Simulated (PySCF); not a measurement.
# C6H16AlBO: results and run times by method

C6H16AlBO has 25 atoms, and is taken here as neutral and with spin multiplicity 1. An NMR calculation at the PBE0/pcSseg-1 level (240 basis functions) took 63 s in PySCF, on 1 thread of an Arm Neoverse V2.

Neighbour distances include: Al–O 1.89 Å, C–O 1.43 to 1.50 Å, C–C 1.52 to 1.53 Å, B–C 1.61 to 1.64 Å. NMR calculations, computed with PySCF 2.14.0 (with in-house routines). Settings: pcSseg-1 (240 functions); density fitting. Hardware for each run: 1 thread of an Arm Neoverse V2.

| Method | Mean C shielding (ppm) | Mean H shielding (ppm) | HOMO–LUMO gap (eV) | Wall time | Notes |
| --- | --- | --- | --- | --- | --- |
| PBE0 | 145.1 | 29.43 | 7.38 | 63 s | continuum solvent, water |
| WP04 | 130.6 | 29.91 | 7.09 | 62 s |  |

No cost ratio is given, since the runs differ in settings.

Each time is the wall time of a single run on a host shared with other jobs, which makes it rough. The results hold for the settings shown, and need not be converged.
